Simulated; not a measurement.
# How long does B3LYP take for C24H8ClCrN8?

C24H8ClCrN8 has 42 atoms, and is taken here as neutral and with spin multiplicity 4, which need not be its ground state. A run at the B3LYP-D4/def2-SVP level (537 basis functions) needed 8.6 s, on one NVIDIA H100 GPU and 2 threads of an AMD EPYC 7R13 (Zen 3), building on an earlier run. Every run below took under a minute.

Neighbour distances include: Cr–Cl 2.18 Å, Cr–N 2.04 Å, C–N 1.17 to 1.38 Å, C–C 1.37 to 1.44 Å. Single points, run with an electronic-structure code. Settings: def2-SVP (537 functions); unrestricted; no search from other starts; density fitting; started from an earlier run. Each run used one NVIDIA H100 GPU and 2 threads of an AMD EPYC 7R13 (Zen 3).

| Method | Energy (hartree) | Dipole (D) | Wall time | Notes |
| --- | --- | --- | --- | --- |
| BLYP-D4 | −2860.71144 | – | 7.5 s |  |
| PBE-D4 | −2859.00966 | – | 7.5 s |  |
| r²SCAN-D4 | −2860.16311 | – | 11 s |  |
| HF | −2850.69568 | 3.72 | 14 s | also forces |
| B3LYP-D4 | −2861.05469 | – | 8.6 s |  |
| PBE0-D4 | −2859.06040 | 2.61 | 13 s | also forces |

No ratio to PBE-D4 is drawn for r²SCAN-D4, B3LYP-D4 or PBE0-D4, because of different settings or a start from an earlier run. ⟨S²⟩ of the unrestricted determinant reaches 6.38, against 3.75 for a pure spin state.

The B3LYP-D4 run was launched with `dft run in.yaml --threads 2 --pin off --events-out ev --progress --plain --max-ram 20480MiB --backend cuda --devices 0, --max-vram 18GiB`.

Times are wall-clock times, each measured once on a host shared with other jobs, which makes it rough. Other jobs may have used the GPU too. The program was a development build of December 2026, and later builds may differ in speed. The results hold for the settings shown, and need not be converged.
